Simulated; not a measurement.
How long does CCSD(T) take for C6H7NSi?

C6H7NSi (SMILES C#C[Si]1(N)C=CC=C1) has 15 atoms, and is taken here as neutral and with spin multiplicity 1. A run at the CCSD(T)/def2-SVP level (151 basis functions) needed 92 s, on 2 threads of an Intel Xeon at 2.5 GHz (Skylake/Cascade Lake).

Neighbour distances include: Si–N 1.74 Å, Si–C 1.84 to 1.90 Å, C–C 1.23 to 1.49 Å, N–H 1.02 Å. Single points, run with an electronic-structure code. Each run used 2 threads of an Intel Xeon at 2.5 GHz (Skylake/Cascade Lake).

Method   Basis                       Energy (hartree)  Correlation energy (hartree)  Wall time  Notes
MP2      def2-TZVPP (357 functions)  −575.98846        −1.25440                      48 s       12 frozen orbitals
CCSD(T)  def2-SVP (151 functions)    −575.43373        −1.12976                      92 s       12 frozen orbitals

No ratio is drawn from the two times, since the runs differ in settings.

Another geometry was used too. Neighbour distances include: Si–N 1.73 Å, Si–C 1.85 to 1.90 Å, C–C 1.20 to 1.46 Å, N–H 1.01 Å. Single point, computed with an electronic-structure code. Settings: def2-SVP (151 functions); no search from other starts. r²SCAN-D4 took 6.6 s on 2 threads of an Intel Xeon at 2.5 GHz (Skylake/Cascade Lake). Result: energy −576.52692 hartree, HOMO–LUMO gap 3.33 eV.

The CCSD(T)/def2-SVP run was launched with:
    dft run input.yaml --threads 2 --pin off --max-ram 5220MiB --events-out events.jsonl --progress --plain --runs-dir runs

Each time is the wall time of a single run on a host shared with other jobs, which makes it rough. The times of the program are those of a development build of December 2026. Unless noted, its times include a search for a lower state from other starts. The results hold for the settings shown, and need not be converged.
